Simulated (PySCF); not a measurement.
# What PBE0 and B3LYP cost for C7H8S

C7H8S (SMILES CSC=C1C=CC=C1) has 16 atoms, and is taken here as neutral and with spin multiplicity 1. An NMR calculation at the B3LYP/pcSseg-1 level (183 basis functions) took 30 s in PySCF, on 1 thread of an Arm Neoverse V1. Every run below took under a minute.

Neighbour distances: C–S 1.73 to 1.82 Å, C–C 1.35 to 1.45 Å, C–H 1.07 to 1.09 Å. NMR calculations, run with PySCF 2.14.0 (with in-house routines). Settings: pcSseg-1 (183 functions); density fitting. Each one ran with 1 thread of an Arm Neoverse V1.

| Method | Mean C shielding (ppm) | Mean H shielding (ppm) | HOMO–LUMO gap (eV) | Wall time | Notes |
| --- | --- | --- | --- | --- | --- |
| B3LYP | 60.2 | 26.93 | 3.93 | 30 s | also field gradients and a triplet excitation |
| PBE0 | 65.8 | 26.74 | 4.30 | 30 s | also field gradients and a triplet excitation |
| ωB97X | 67.4 | 26.70 | 8.47 | 35 s | continuum solvent, benzene |

No ratio to B3LYP is drawn for PBE0 or ωB97X, since the runs differ in settings.

Times are wall-clock times, each measured once on a host shared with other jobs, which makes it rough. Results belong to these settings; their convergence is not shown here.
